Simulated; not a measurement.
# Timings for CH2PSi: HF and r²SCAN

CH2PSi (SMILES [SiH]C=[P]) has 5 atoms, and is taken here as neutral and with spin multiplicity 2. A run at the r²SCAN-D4/def2-SVP level (60 basis functions) finished in 1.6 s, on 1 thread of an Intel Xeon 6975P-C (Granite Rapids).

Neighbour distances: C–P 1.66 Å, Si–C 1.88 Å, Si–H 1.49 Å, C–H 1.08 Å. Single points, run with an electronic-structure code. Settings: unrestricted. Each one ran with 1 thread of an Intel Xeon 6975P-C (Granite Rapids).

| Method | Basis | Energy (hartree) | Wall time | Notes |
| --- | --- | --- | --- | --- |
| r²SCAN-D4 | def2-SVP (60 functions) | −669.73393 | 1.6 s | no search from other starts |
| HF | STO-3G (25 functions) | −660.96292 | 0.22 s |  |

No ratio is drawn from the two times, since the runs differ in settings. ⟨S²⟩ of the unrestricted determinant reaches 1.65, against 0.75 for a pure spin state.

The r²SCAN-D4/def2-SVP run was launched with `dft run input.yaml --threads 1 --pin off --max-ram 2610MiB --events-out events.jsonl --progress --plain --runs-dir runs`.

Times are wall-clock times, each measured once on a host shared with other jobs, which makes it rough. The times of the program are those of a development build of December 2026. Unless noted, its times include a search for a lower state from other starts. Results belong to these settings; their convergence is not shown here.
